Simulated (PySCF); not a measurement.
# C12H12Cl: results and run times by method

C12H12Cl (SMILES CCCc1cc(Cl)c2cc[cH-]c2c1) has 25 atoms, and is taken here with a charge of −1 and with spin multiplicity 1. An NMR calculation at the PBE0/pcSseg-1 level (288 basis functions) finished in 2.3 min in PySCF, on 2 threads of an Intel Xeon at 2.7 GHz. Every run below took under five minutes.

Neighbour distances: C–Cl 1.76 Å, C–C 1.38 to 1.53 Å, C–H 1.09 to 1.11 Å. NMR calculations, computed with PySCF 2.14.0 (with in-house routines). Settings: pcSseg-1 (288 functions); density fitting. Each one ran with 2 threads of an Intel Xeon at 2.7 GHz.
- PBE0 (also field gradients and a triplet excitation): 2.3 min; mean C shielding 88.6 ppm, mean H shielding 27.87 ppm, HOMO–LUMO gap 4.50 eV
- mPW1PW91: 1.9 min; mean C shielding 87.7 ppm, mean H shielding 27.93 ppm, HOMO–LUMO gap 4.51 eV

No cost ratio is given, since the runs differ in settings.

Times are wall-clock times, each measured once on a host shared with other jobs, which makes it rough. The results hold for the settings shown, and need not be converged.
